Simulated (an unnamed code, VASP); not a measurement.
Timings for RbFeS2: PBE and r²SCAN

The system is a crystal of composition RbFeS2. A run at the r²SCAN+U level (8 atoms, 3×3×4 k mesh) needed 20 min in VASP, with 1 MPI rank on an Intel Xeon Platinum 8488C (Sapphire Rapids).

Starting cell: 8 atoms, space group C2/c, edges of 6.796, 6.796 and 5.386 Å, angles of 101.3°, 101.3° and 114.6°, 26.34 Å³ per atom. Relaxation of cell and atoms, run with the unnamed code. Further output: populations. Settings: plane waves to 420 eV with PAW; a 6×6×8 k mesh; spin-polarised; PBE. Result: relaxed volume 27.25 Å³/atom, gap 0.65 eV.

Another cell: 8 atoms, space group C2/c, edges of 6.845, 6.845 and 5.398 Å, angles of 78.7°, 78.7° and 116.7°, 26.18 Å³ per atom. Single point with forces, stress and populations, computed with VASP 6.6.1. Settings: plane waves to 660 eV with PAW (Fe, Rb_sv, S); a 3×3×4 k mesh; spin-polarised. r²SCAN+U (U = 3.95 eV on Fe) took 20 min with 1 MPI rank on an Intel Xeon Platinum 8488C (Sapphire Rapids). Result: gap 0.96 eV, pressure 5.6 GPa, largest force 1.020 eV/Å, net moment 10.00 μB.

The forces show that the atoms are well away from equilibrium. The time of r²SCAN+U includes a first step with PBE, which took 7.7 min. A busy host probably lengthened the run of r²SCAN+U.

Each step of the r²SCAN+U run was launched with:
    mpirun -np 1 vasp_std > vasp.out

Each time is the wall time of a single run on a host shared with other jobs, which makes it rough. Gaps are read on the k mesh, which can miss the band edges. The results hold for the settings shown, and need not be converged.
